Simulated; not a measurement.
# What PBE and HSE06 cost for B32SbN31

The system is a supercell of composition B32SbN31. A run at the HSE06 level (64 atoms, 1×1×1 shifted k mesh) needed 23 s, on one NVIDIA H100 GPU and 2 threads of an AMD EPYC 7R13 (Zen 3). Every run below took under a minute.

Cell: 64 atoms, edges of 7.212 Å, angles of 90°, 5.86 Å³ per atom. Single points with forces, populations and analysis of states, computed with an electronic-structure code. Settings: a 1×1×1 shifted k mesh; no spin polarisation; symmetry off. Each run used one NVIDIA H100 GPU and 2 threads of an AMD EPYC 7R13 (Zen 3).
- LDA (plane waves to 420 eV with PAW): 8.3 s; gap 3.68 eV, largest force 0.124 eV/Å
- PBE (plane waves to 420 eV with PAW): 9.3 s; gap 3.72 eV, largest force 0.056 eV/Å
- r²SCAN (plane waves to 500 eV with PAW): 11 s; gap 4.16 eV, largest force 0.475 eV/Å
- HSE06 (plane waves to 420 eV with PAW): 23 s; gap 4.95 eV, largest force 0.300 eV/Å

No ratio to PBE is drawn for r²SCAN or HSE06, because of different settings or a GPU on a shared host. From PBE to HSE06 the gap goes from 3.72 to 4.95 eV.

The HSE06 run was launched with `dft run in.yaml --threads 2 --pin off --max-ram 20900MiB --runs-dir r --events-out ev --progress --plain --backend cuda --devices 0, --max-vram 18GiB`.

Each time is the wall time of a single run on a shared host, where other jobs can slow it. Other jobs may have used the GPU too. The program was a development build of December 2026, and later builds may differ in speed. Gaps lie between the cell's highest filled and lowest empty level on the k mesh. The 1×1×1 mesh is coarse, and a denser one would cost more. Results belong to these settings; their convergence is not shown here.
